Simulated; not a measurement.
# The cost of calculations on Si3O6

Si3O6 has 9 atoms, and is taken here as neutral and with spin multiplicity 1. A run at the CCSD(T)/def2-SVP level (138 basis functions) needed 9.0 s, on 4 threads of an Intel Xeon 6975P-C (Granite Rapids), building on an earlier run.

Neighbour distances: Si–O 1.51 to 1.64 Å. Single points, run with an electronic-structure code. Settings: no search from other starts; started from an earlier run. Hardware for each run: 4 threads of an Intel Xeon 6975P-C (Granite Rapids).
- PBE-D4 (def2-TZVP, 297 functions; also forces): 2.7 s; energy −1319.49516 hartree, HOMO–LUMO gap 3.67 eV
- B97M-V (def2-TZVP, 297 functions): 6.0 s; energy −1320.02416 hartree, HOMO–LUMO gap 4.27 eV
- r²SCAN-D4 (def2-TZVP, 297 functions): 3.5 s; energy −1320.10267 hartree, HOMO–LUMO gap 4.26 eV
- PBE0-D4 (def2-TZVP, 297 functions): 4.9 s; energy −1319.54065 hartree, HOMO–LUMO gap 6.13 eV
- PBE-QIDH (def2-TZVP, 297 functions; 21 frozen orbitals): 7.5 s; energy −1319.21900 hartree
- CCSD(T) (def2-SVP, 138 functions; 21 frozen orbitals): 9.0 s; energy −1316.97751 hartree, correlation energy −1.38678 hartree

No ratio to PBE-D4/def2-TZVP is drawn for the higher levels, since the runs differ in settings.

The CCSD(T)/def2-SVP run was launched with `dft run in.yaml --threads 4 --pin off --events-out ev --progress --plain --max-ram 4787MiB`.

Times are wall-clock times, each measured once on a shared host, where other jobs can slow it. The times of the program are those of a development build of December 2026. The results hold for the settings shown, and need not be converged.
